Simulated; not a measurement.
# Mg31H2O32 at 2 levels of theory: results, times and hardware

The system is a supercell of composition Mg31H2O32. A relaxation of the atoms at the r²SCAN level (65 atoms, 1×1×1 k mesh) needed 19 s, on 8 threads of an Intel Xeon 6975P-C (Granite Rapids). Every run below took under a minute.

Starting cell: 65 atoms, edges of 8.424 Å, angles of 90°, 9.20 Å³ per atom. Relaxations of the atoms, run with an electronic-structure code. Settings: a 1×1×1 k mesh; no spin polarisation; symmetry off.
- PBE (plane waves to 420 eV with PAW): 17 s on 8 threads of an Intel Xeon Platinum 8259CL (Cascade Lake); gap 4.52 eV
- r²SCAN (plane waves to 500 eV with PAW): 19 s on 8 threads of an Intel Xeon 6975P-C (Granite Rapids); gap 5.38 eV

No ratio is drawn from the two times, since the runs differ in hardware and settings.

The r²SCAN run was launched with `dft run input.yaml --threads 8 --pin off --max-ram 18432MiB --backend cpu --events-out ev --progress --plain --runs-dir out`.

Each time is the wall time of a single run on a host shared with other jobs, which makes it rough. The program was a development build of December 2026, and later builds may differ in speed. Gaps lie between the cell's highest filled and lowest empty level on the k mesh. The 1×1×1 mesh is coarse, and a denser one would cost more. Results belong to these settings; their convergence is not shown here.
